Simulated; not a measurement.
The cost of calculations on TiN3H6Br

TiN3H6Br (SMILES [NH2][Ti]([NH2])([NH2])[Br]) has 11 atoms, and is taken here as neutral and with spin multiplicity 3, which need not be its ground state. A run at the PBE0/def2-SVPD level (183 basis functions) needed 8.0 min, on 2 threads of an Arm Neoverse N1. Every run below took under ten minutes.

Neighbour distances: Ti–Br 2.44 Å, Ti–N 1.92 to 1.93 Å, N–H 1.02 Å. Single points, run with an electronic-structure code. Settings: unrestricted. Each one ran with 2 threads of an Arm Neoverse N1.

Method     Basis                     Energy (hartree)  Wall time  Notes
r²SCAN-D4  def2-SVP (135 functions)  −3590.89571       20 s       no search from other starts
HF         STO-3G (57 functions)     −3549.25305       14 s

No ratio is drawn from the two times, since the runs differ in settings.

Another geometry was used too. Neighbour distances: Ti–Br 2.40 Å, Ti–N 1.85 Å, N–H 1.02 Å. Single point, run with an electronic-structure code. Settings: def2-SVPD (183 functions); unrestricted. PBE0 took 8.0 min on 2 threads of an Arm Neoverse N1. Result: energy −3590.30216 hartree.

The PBE0/def2-SVPD run was launched with:
    dft run input.yaml --threads 2 --pin off --max-ram 6090MiB --events-out events.jsonl --progress --plain --runs-dir runs

Times are wall-clock times, each measured once on a host shared with other jobs, which makes it rough. The times of the program are those of a development build of December 2026. Unless noted, its times include a search for a lower state from other starts. Results belong to these settings; their convergence is not shown here.
